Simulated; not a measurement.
# The cost of calculations on CuInSnS4

The system is a crystal of composition CuInSnS4. A run at the r²SCAN level (14 atoms, 5×5×5 k mesh) took 37 s, on 1 thread of an AMD EPYC 9R45 (Zen 5). Every run below took under a minute.

Cell: 14 atoms, space group Imma, edges of 7.482 Å, angles of 119.9°, 119.9° and 90.2°, 21.19 Å³ per atom. Single points with forces, stress, populations and field gradients, run with an electronic-structure code. Settings: a 5×5×5 k mesh; no spin polarisation. Each one ran with 1 thread of an AMD EPYC 9R45 (Zen 5).

| Method | Basis | Gap (eV) | Pressure (GPa) | Largest force (eV/Å) | Wall time |
| --- | --- | --- | --- | --- | --- |
| PBE | PAW, 420 eV | 0.36 | 0.6 | 0.130 | 17 s |
| r²SCAN | PAW, 500 eV | 0.59 | −1.7 | 0.240 | 37 s |

No ratio is drawn from the two times, since the runs differ in settings.

The r²SCAN run was launched with `dft run input.yaml --threads 1 --pin off --max-ram 3072MiB --backend cpu --events-out ev --progress --plain --runs-dir out`.

Each time is the wall time of a single run on a host shared with other jobs, which makes it rough. The program was a development build of December 2026, and later builds may differ in speed. Gaps are read on the k mesh, which can miss the band edges. The results hold for the settings shown, and need not be converged.
